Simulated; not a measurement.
# C4H3Cl: results and run times by method

C4H3Cl (SMILES C#CC=CCl) has 8 atoms, and is taken here as neutral and with spin multiplicity 3, which need not be its ground state. A run at the PBE0/def2-TZVPD level (221 basis functions) took 14 s, on 2 threads of an Intel Xeon Platinum 8259CL (Cascade Lake). Every run below took under a minute.

Neighbour distances: C–Cl 1.71 Å, C–C 1.21 to 1.42 Å, C–H 1.07 to 1.10 Å. Single point, computed with an electronic-structure code. Settings: def2-TZVPD (221 functions); unrestricted. PBE0 took 14 s on 2 threads of an Intel Xeon Platinum 8259CL (Cascade Lake). Result: energy −613.94728 hartree.

Another geometry was used too. Neighbour distances: C–Cl 1.72 Å, C–C 1.20 to 1.41 Å, C–H 1.05 to 1.08 Å. Single point, computed with an electronic-structure code. Settings: def2-SVP (89 functions); unrestricted; no search from other starts. r²SCAN-D4 took 5.1 s on 2 threads of an Arm Neoverse N1. Result: energy −613.83302 hartree.

The PBE0/def2-TZVPD run was launched with `dft run input.yaml --threads 2 --pin off --max-ram 4350MiB --events-out events.jsonl --progress --plain --runs-dir runs`.

Each time is the wall time of a single run on a shared host, where other jobs can slow it. The program was a development build of December 2026, and later builds may differ in speed. Unless noted, its times include a search for a lower state from other starts. Results belong to these settings; their convergence is not shown here.
